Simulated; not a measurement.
# The cost of calculations on AsNH

AsNH has 3 atoms, and is taken here as neutral and with spin multiplicity 6, which need not be its ground state. A run at the CCSD(T)/def2-QZVPP level (176 basis functions) took 64 s, on 1 thread of an Arm Neoverse V1. Every run below took under five minutes.

Neighbour distances: As–N 1.93 Å, N–H 1.03 Å. Single points, computed with an electronic-structure code. Settings: def2-QZVPP (176 functions). Each one ran with 1 thread of an Arm Neoverse V1.

| Method | Energy (hartree) | Correlation energy (hartree) | Wall time | Notes |
| --- | --- | --- | --- | --- |
| BLYP | −2291.02076 | – | 6.5 s | unrestricted |
| PBE | −2290.58528 | – | 4.1 s | unrestricted |
| B97M-V | −2290.55668 | – | 20 s | unrestricted |
| r²SCAN | −2290.94818 | – | 11 s | unrestricted |
| HF | −2289.07723 | – | 4.9 s | unrestricted |
| B3LYP | −2291.02421 | – | 6.5 s | unrestricted |
| PBE0 | −2290.65264 | – | 6.5 s | unrestricted |
| ωB97M-V | −2290.83427 | – | 22 s | unrestricted |
| B2PLYP | −2290.53110 | – | 13 s | 15 frozen orbitals; unrestricted |
| CCSD(T) | −2289.35974 | −0.29272 | 64 s | 15 frozen orbitals; restricted open-shell |

No ratio to PBE is drawn for the higher levels, because of different settings or searches for a lower state.

The CCSD(T) run was launched with `dft run in.yaml --threads 1 --pin off --events-out ev --progress --plain --max-ram 2393MiB`.

Each time is the wall time of a single run on a shared host, where other jobs can slow it. The program was a development build of December 2026, and later builds may differ in speed. Unless noted, its times include a search for a lower state from other starts. Results belong to these settings; their convergence is not shown here.
